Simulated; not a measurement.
# Timings for CH8GeOSi: r²SCAN and ωB97

CH8GeOSi (SMILES [CH3][GeH2][SiH2]O) has 12 atoms, and is taken here as neutral and with spin multiplicity 3, which need not be its ground state. A run at the ωB97/aug-pcseg-2 level (385 basis functions) needed 71 s, on 4 threads of an Arm Neoverse V2. Every run below took under five minutes.

Neighbour distances include: Ge–Si 2.39 Å, Ge–C 1.96 Å, Si–O 1.66 Å, Ge–H 1.54 to 1.55 Å. Single point with forces, run with an electronic-structure code. Settings: aug-pcseg-2 (385 functions); unrestricted. ωB97 took 71 s on 4 threads of an Arm Neoverse V2. Result: energy −2484.71005 hartree, dipole 2.67 D.

Another geometry was used too. Neighbour distances include: Ge–Si 2.34 Å, Ge–C 1.97 Å, Si–O 1.62 Å, Ge–H 1.51 to 1.52 Å. Single point, computed with an electronic-structure code. Settings: def2-SVP (118 functions); unrestricted; no search from other starts. r²SCAN-D4 took 3.0 s on 2 threads of an Intel Xeon 6975P-C (Granite Rapids). Result: energy −2483.93182 hartree.

The ωB97/aug-pcseg-2 run was launched with `dft run in.yaml --threads 4 --pin off --events-out ev --progress --plain --max-ram 10444MiB`.

Each time is the wall time of a single run on a host shared with other jobs, which makes it rough. The program was a development build of December 2026, and later builds may differ in speed. Unless noted, its times include a search for a lower state from other starts. The results hold for the settings shown, and need not be converged.
